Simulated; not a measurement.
# How long does r²SCANh take for Ge2Si2H10?

Ge2Si2H10 has 14 atoms, and is taken here with a charge of +1 and with spin multiplicity 2. A run at the r²SCANh-D4/pcseg-2 level (294 basis functions) took 2.6 min, on 4 threads of an Arm Neoverse V2. Every run below took under five minutes.

Neighbour distances include: Ge–Ge 2.42 Å, Ge–Si 2.38 Å, Si–Si 2.34 Å, Ge–H 1.54 Å. Single point, computed with an electronic-structure code. Settings: 6-31G* (120 functions); unrestricted; no search from other starts. revPBE took 2.2 s on 4 threads of an Arm Neoverse V2. Result: energy −4737.62441 hartree.

Another geometry was used too. Neighbour distances include: Ge–Ge 2.42 Å, Ge–Si 2.40 Å, Si–Si 2.38 Å, Ge–H 1.47 to 1.72 Å. The geometry need not be a minimum. Single point, computed with an electronic-structure code. Settings: pcseg-2 (294 functions); unrestricted. r²SCANh-D4 took 2.6 min on 4 threads of an Arm Neoverse V2. Result: energy −4738.61504 hartree.

The r²SCANh-D4/pcseg-2 run was launched with `dft run in.yaml --threads 4 --pin off --events-out ev --progress --plain --max-ram 11315MiB`.

Times are wall-clock times, each measured once on a shared host, where other jobs can slow it. The times of the program are those of a development build of December 2026. Unless noted, its times include a search for a lower state from other starts. Results belong to these settings; their convergence is not shown here.
